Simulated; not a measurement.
Al2H2F2 at 6 levels of theory: results, times and hardware

Al2H2F2 has 6 atoms, and is taken here as neutral and with spin multiplicity 1. A run at the CCSD(T)/def2-TZVPP level (174 basis functions) took 67 s, on 2 threads of an AMD EPYC. Every run below took under five minutes.

Neighbour distances: Al–Al 2.53 Å, Al–F 1.65 to 1.89 Å, Al–H 1.58 Å. Single points, run with an electronic-structure code. Settings: def2-TZVPP (174 functions). Each one ran with 2 threads of an AMD EPYC.

Method     Energy (hartree)  Correlation energy (hartree)  HOMO–LUMO gap (eV)  Wall time  Notes
PBE-D4     −685.51848        –                             –                   3.9 s
r²SCAN-D4  −685.84504        –                             –                   7.5 s
B3LYP-D4   −686.03724        –                             –                   6.6 s
PBE0-D4    −685.56048        –                             5.40                6.0 s
ωB97M-V    −685.90067        –                             –                   16 s
CCSD(T)    −684.81157        −0.70000                      –                   67 s       12 frozen orbitals

At the same numerical settings on the same kind of machine, r²SCAN-D4 took about 2.0 times as long as PBE-D4, ωB97M-V about 4.0 times and CCSD(T) about 17 times.

The CCSD(T) run was launched with:
    dft run in.yaml --threads 2 --pin off --events-out ev --progress --plain --max-ram 4352MiB

Each time is the wall time of a single run on a host shared with other jobs, which makes it rough. The times of the program are those of a development build of December 2026. Unless noted, its times include a search for a lower state from other starts. The results hold for the settings shown, and need not be converged.
